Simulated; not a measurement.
# What LDA and CCSD(T) cost for BSi3Cl9

BSi3Cl9 (SMILES Cl[Si](Cl)(Cl)B([Si](Cl)(Cl)Cl)[Si](Cl)(Cl)Cl) has 13 atoms, and is taken here as neutral and with spin multiplicity 1. A run at the CCSD(T)/def2-TZVPP level (535 basis functions) took 1.9 min, on one NVIDIA H100 GPU and 4 threads of an AMD EPYC 7R13 (Zen 3).

Neighbour distances: Si–Cl 2.03 to 2.04 Å, B–Si 2.00 Å. Single points, run with an electronic-structure code. Hardware for each run: one NVIDIA H100 GPU and 4 threads of an AMD EPYC 7R13 (Zen 3).

| Method | Basis | Energy (hartree) | Correlation energy (hartree) | HOMO–LUMO gap (eV) | Wall time | Notes |
| --- | --- | --- | --- | --- | --- | --- |
| LDA | def2-TZVPP (535 functions) | −5018.70085 | – | 2.29 | 4.0 s |  |
| BLYP-D4 | def2-TZVPP (535 functions) | −5035.77782 | – | 2.55 | 2.4 s |  |
| B97M-V | def2-TZVPP (535 functions) | −5034.50439 | – | 2.96 | 6.5 s |  |
| r²SCAN-D4 | def2-TZVPP (535 functions) | −5035.42711 | – | 2.87 | 3.2 s | also forces |
| HSE06-D4 | def2-TZVPP (535 functions) | −5033.95976 | – | 3.70 | 7.0 s |  |
| LC-ωPBE | def2-TZVPP (535 functions) | −5034.32226 | – | 9.29 | 6.5 s |  |
| PBE0-D4 | def2-TZVPP (535 functions) | −5034.05036 | – | 4.46 | 6.0 s |  |
| PBE-QIDH | def2-TZVPP (535 functions) | −5033.01571 | – | – | 7.5 s | 61 frozen orbitals |
| MP2 | def2-QZVPP (897 functions) | −5030.07543 | −2.33082 | – | 7.0 s | 61 frozen orbitals |
| RPA@PBE | def2-TZVPP (535 functions) | −5030.89330 | −3.46232 | – | 7.0 s | 61 frozen orbitals |
| CCSD(T) | def2-TZVPP (535 functions) | −5029.97006 | −2.36556 | – | 1.9 min | 61 frozen orbitals |

No ratio to LDA/def2-TZVPP is drawn for the higher levels, because of different settings or a GPU on a shared host.

The CCSD(T)/def2-TZVPP run was launched with `dft run in.yaml --threads 4 --pin off --events-out ev --progress --plain --max-ram 63488MiB --backend cuda --devices 0, --max-vram 37GiB`.

Times are wall-clock times, each measured once on a shared host, where other jobs can slow it. Other jobs may have used the GPU too. The times of the program are those of a development build of December 2026. Unless noted, its times include a search for a lower state from other starts. Results belong to these settings; their convergence is not shown here.
